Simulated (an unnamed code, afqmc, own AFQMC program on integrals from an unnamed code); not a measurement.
# What PBE and CCSD(T) cost for Ge2SiH7

Ge2SiH7 has 10 atoms, and is taken here as neutral and with spin multiplicity 2. A run at the CCSD(T)/def2-QZVPP level (458 basis functions) finished in 65 s in the unnamed code, on one NVIDIA H100 GPU and 2 threads of an AMD EPYC 7R13 (Zen 3).

Neighbour distances: Ge–Ge 2.43 Å, Ge–Si 2.38 Å, Ge–H 1.54 to 1.55 Å, Si–H 1.49 Å. Single points, run with the unnamed code. Settings: unrestricted.

| Method | Basis | Energy (hartree) | Correlation energy (hartree) | Wall time | Hardware | Notes |
| --- | --- | --- | --- | --- | --- | --- |
| PBE | def2-TZVP (175 functions) | −4446.87975 | – | 3.8 s | 2 threads, AMD EPYC 7R13 (Zen 3) |  |
| r²SCAN | def2-TZVP (175 functions) | −4447.63085 | – | 8.5 s | 2 threads, AMD EPYC 7R13 (Zen 3) |  |
| B3LYP | def2-TZVP (175 functions) | −4447.79988 | – | 8.0 s | 2 threads, AMD EPYC 7R13 (Zen 3) |  |
| PBE0 | def2-TZVP (175 functions) | −4447.02627 | – | 6.5 s | 2 threads, AMD EPYC 7R13 (Zen 3) |  |
| ωB97M-V | def2-TZVP (175 functions) | −4447.39476 | – | 21 s | 2 threads, AMD EPYC 7R13 (Zen 3) |  |
| B2PLYP | def2-TZVP (175 functions) | −4446.70933 | – | 8.5 s | 2 threads, AMD EPYC 7R13 (Zen 3) | 33 frozen orbitals |
| CCSD(T) | def2-TZVPP (236 functions) | −4444.15612 | −0.42880 | 3.2 s | 1 × NVIDIA H100 + 2 threads, AMD EPYC 7R13 (Zen 3) | 33 frozen orbitals |
| CCSD(T) | def2-QZVPP (458 functions) | −4444.26959 | −0.44917 | 65 s | 1 × NVIDIA H100 + 2 threads, AMD EPYC 7R13 (Zen 3) | 33 frozen orbitals |

No ratio to PBE/def2-TZVP is drawn for the higher levels, because of different hardware or settings or searches for a lower state.

The geometry is the same as above. Single point, run with afqmc (an in-house AFQMC program). Settings: def2-TZVP (175 functions); unrestricted; 19 correlated electrons; integrals made beforehand; AFQMC/CISD (phaseless, with the CISD trial state; statistical error 0.42 millihartree). Result: energy −4444.13865 hartree.

Neighbour distances at the start: Ge–Ge 2.40 Å, Ge–Si 2.35 Å, Ge–H 1.52 Å, Si–H 1.46 Å. Geometry optimisation, computed with the unnamed code. Settings: def2-SVP (117 functions); unrestricted. PBE0 took 23 s on one NVIDIA H100 GPU and 2 threads of an AMD EPYC 7R13 (Zen 3). Result: energy −4446.40111 hartree, dipole 0.19 D.

The CCSD(T)/def2-QZVPP run was launched with `dft run in.yaml --threads 2 --pin off --events-out ev --progress --plain --max-ram 34560MiB --backend cuda --devices 0, --max-vram 37GiB`.

Each time is the wall time of a single run on a host shared with other jobs, which makes it rough. Other jobs may have used the GPU too. The times of the unnamed code are those of a development build of December 2026. Unless noted, its times include a search for a lower state from other starts. Results belong to these settings; their convergence is not shown here.
